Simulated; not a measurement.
# Timings for GdPdP: PBE and r²SCAN

The system is a periodic cell of composition GdPdP. A run at the r²SCAN level (24 atoms, 3×3×3 k mesh) needed 2.2 min, on 8 threads of an Arm Neoverse N1. Every run below took under five minutes.

Cell: 24 atoms, space group P6_3/mmc, edges of 7.663, 8.383 and 8.383 Å, angles of 120°, 90° and 90°, 19.43 Å³ per atom. Single point with forces, stress and populations, run with an electronic-structure code. Settings: plane waves to 420 eV with PAW; a 3×3×3 k mesh; spin-polarised. PBE took 34 s on 8 threads of an Arm Neoverse V1. Result: no gap, pressure 0.0 GPa, net moment 56.37 μB.

Another cell: 24 atoms, space group P6_3/mmc, edges of 7.659, 8.336 and 8.336 Å, angles of 120°, 90° and 90°, 19.21 Å³ per atom. Single point with forces, stress, populations and fields on a grid, run with an electronic-structure code. Settings: plane waves to 500 eV with PAW; a 3×3×3 k mesh; spin-polarised. r²SCAN took 2.2 min on 8 threads of an Arm Neoverse N1. Result: no gap, pressure 0.0 GPa, net moment 56.51 μB.

The r²SCAN run was launched with `dft run input.yaml --threads 8 --pin off --max-ram 14336MiB --backend cpu --events-out ev --progress --plain --runs-dir out`.

Each time is the wall time of a single run on a shared host, where other jobs can slow it. The program was a development build of December 2026, and later builds may differ in speed. Some runs may not have reached the lowest state. The results hold for the settings shown, and need not be converged.
